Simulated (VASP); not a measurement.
# How long does r²SCAN take for ZrF6?

The system is a crystal of composition ZrF6. A relaxation of cell and atoms at the r²SCAN level (7 atoms, 9×9×9 k mesh) needed 78 min in VASP, with 1 MPI rank on an AMD EPYC (Zen 5).

Starting cell: 7 atoms, space group Fm-3m, edges of 5.640 Å, angles of 60°, 18.12 Å³ per atom. Relaxations of cell and atoms, run with VASP 6.6.1. Settings: no spin polarisation.

| Method | Basis | k mesh | Relaxed volume (Å³/atom) | Gap (eV) | Wall time | Hardware |
| --- | --- | --- | --- | --- | --- | --- |
| LDA | PAW (F, Zr_sv), 600 eV | 10×10×10 | 14.96 | none | 31 min | 1 MPI rank, AMD EPYC (Zen 3) |
| PBEsol | PAW (F, Zr_sv), 600 eV | 10×10×10 | 16.83 | none | 13 min | 1 MPI rank, Intel Xeon (Emerald Rapids) |
| r²SCAN | PAW (F, Zr_sv), 660 eV | 9×9×9 | 16.71 | none | 78 min | 1 MPI rank, AMD EPYC (Zen 5) |

No ratio to LDA is drawn for r²SCAN, since the runs differ in hardware and settings. The time of r²SCAN includes a first relaxation with PBE, which took 5.3 min.

Each step of the r²SCAN run was launched with `mpirun -np 1 vasp_std > vasp.out`.

Times are wall-clock times, each measured once on a host shared with other jobs, which makes it rough. Results belong to these settings; their convergence is not shown here.
